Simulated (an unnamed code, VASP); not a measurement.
# How long does G₀W₀@PBE take for K2BrCl?

The system is a crystal of composition K2BrCl. A run at the G₀W₀@PBE level (4 atoms, 4×4×4 k mesh) needed 7.6 min in the unnamed code, on 2 threads of an Arm Neoverse V2.

Cell: 4 atoms, space group R-3m, edges of 7.907 Å, angles of 33.5°, 33.55 Å³ per atom. Single points, run with the unnamed code. Settings: no spin polarisation. Each run used 2 threads of an Arm Neoverse V2.

| Method | Basis | k mesh | Gap (eV) | Pressure (GPa) | Wall time | Notes |
| --- | --- | --- | --- | --- | --- | --- |
| PBE | PAW, 420 eV | 6×6×6 | 4.58 | 0.7 | 5.2 s | also forces, stress, bands on a path and fields on a grid |
| r²SCAN | PAW, 500 eV | 6×6×6 | 5.21 | 0.0 | 6.8 s | also forces, stress and bands on a path |
| HSE06 | PAW, 420 eV | 4×4×4 | 5.76 | 0.4 | 94 s | also forces, stress and bands on a path |
| PBE0 | PAW, 420 eV | 4×4×4 | 6.49 | 0.4 | 93 s | also forces, stress and bands on a path |
| G₀W₀@PBE | PAW, 420 eV | 4×4×4 | 7.16 | – | 7.6 min | 400 empty bands; screening to 120 eV; contour deformation |
| G₀W₀@r²SCAN | PAW, 500 eV | 4×4×4 | 7.50 | – | 15 min | 504 empty bands; screening to 140 eV; contour deformation |

No ratio to PBE is drawn for the higher levels, since the runs differ in settings. The 7.16 eV of G₀W₀@PBE is a quasiparticle gap; its starting point has 4.58 eV.

Another cell: 4 atoms, space group R-3m, edges of 7.906 Å, angles of 33.5°, 33.55 Å³ per atom. Single points, run with VASP 6.6.1. Settings: a 4×4×4 k mesh; no spin polarisation.

| Method | Basis | Gap (eV) | Pressure (GPa) | Largest force (eV/Å) | Notes |
| --- | --- | --- | --- | --- | --- |
| LDA | PAW (Br, Cl, K_sv), 500 eV | 4.17 | −1.8 | 0.006 | also forces, stress and fields on a grid |
| r²SCAN | PAW (Br, Cl, K_sv), 550 eV | 5.21 | 0.0 | 0.000 | also forces and stress |
| HSE06 | PAW (Br, Cl, K_sv), 400 eV | 5.76 | 0.4 | 0.006 | also forces and stress |
| G₀W₀@r²SCAN | PAW (Br_GW, Cl_GW, K_sv_GW), 500 eV | 7.30 | – | – | 234 bands; screening to 80 eV; PRECFOCK = Fast |

The 7.30 eV of G₀W₀@r²SCAN is a quasiparticle gap; its starting point has 5.21 eV.

Starting cell: 4 atoms, space group R-3m, edges of 8.024 Å, angles of 33.5°, 35.02 Å³ per atom. Relaxations of cell and atoms, computed with the unnamed code. Settings: a 6×6×6 k mesh; no spin polarisation. Each one ran with 2 threads of an Arm Neoverse V2.

| Method | Basis | Relaxed volume (Å³/atom) | Gap (eV) | Wall time |
| --- | --- | --- | --- | --- |
| PBEsol | PAW, 420 eV | 32.71 | 4.51 | 12 s |
| r²SCAN | PAW, 500 eV | 33.55 | 5.21 | 28 s |

No ratio is drawn from the two times, since the runs differ in settings.

The G₀W₀@PBE run was launched with `dft run input.yaml --threads 2 --pin off --max-ram 2211MiB --backend cpu --events-out ev --progress --plain --runs-dir out`.

Times are wall-clock times, each measured once on a host shared with other jobs, which makes it rough. The times of the unnamed code are those of a development build of December 2026. Gaps are read on the k mesh, which can miss the band edges. Results belong to these settings; their convergence is not shown here.
